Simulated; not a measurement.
# C5H5BN2: results and run times by method

C5H5BN2 (SMILES Bc1cn[nH]c1C#C) has 13 atoms, and is taken here as neutral and with spin multiplicity 1. A run at the CCSD(T)/def2-SVP level (137 basis functions) finished in 77 s, on 2 threads of an Intel Xeon at 2.5 GHz (Skylake/Cascade Lake). Every run below took under five minutes.

Neighbour distances include: N–N 1.35 Å, C–N 1.32 to 1.36 Å, C–C 1.21 to 1.43 Å, B–C 1.52 Å. Single points, computed with an electronic-structure code. Each one ran with 2 threads of an Intel Xeon at 2.5 GHz (Skylake/Cascade Lake).
- MP2 (def2-TZVPP, 318 functions; 8 frozen orbitals): 42 s; energy −327.11930 hartree, correlation energy −1.26862 hartree
- CCSD(T) (def2-SVP, 137 functions; 8 frozen orbitals): 77 s; energy −326.61594 hartree, correlation energy −1.12972 hartree

No ratio is drawn from the two times, since the runs differ in settings.

Another geometry was used too. Neighbour distances include: N–N 1.33 Å, C–N 1.31 to 1.35 Å, C–C 1.20 to 1.42 Å, B–C 1.52 Å. Single point, run with an electronic-structure code. Settings: def2-SVP (137 functions); no search from other starts. r²SCAN-D4 took 7.8 s on 2 threads of an Intel Xeon at 2.5 GHz (Skylake/Cascade Lake). Result: energy −327.35830 hartree, HOMO–LUMO gap 3.84 eV.

The CCSD(T)/def2-SVP run was launched with `dft run input.yaml --threads 2 --pin off --max-ram 5220MiB --events-out events.jsonl --progress --plain --runs-dir runs`.

Each time is the wall time of a single run on a shared host, where other jobs can slow it. The times of the program are those of a development build of December 2026. Unless noted, its times include a search for a lower state from other starts. The results hold for the settings shown, and need not be converged.
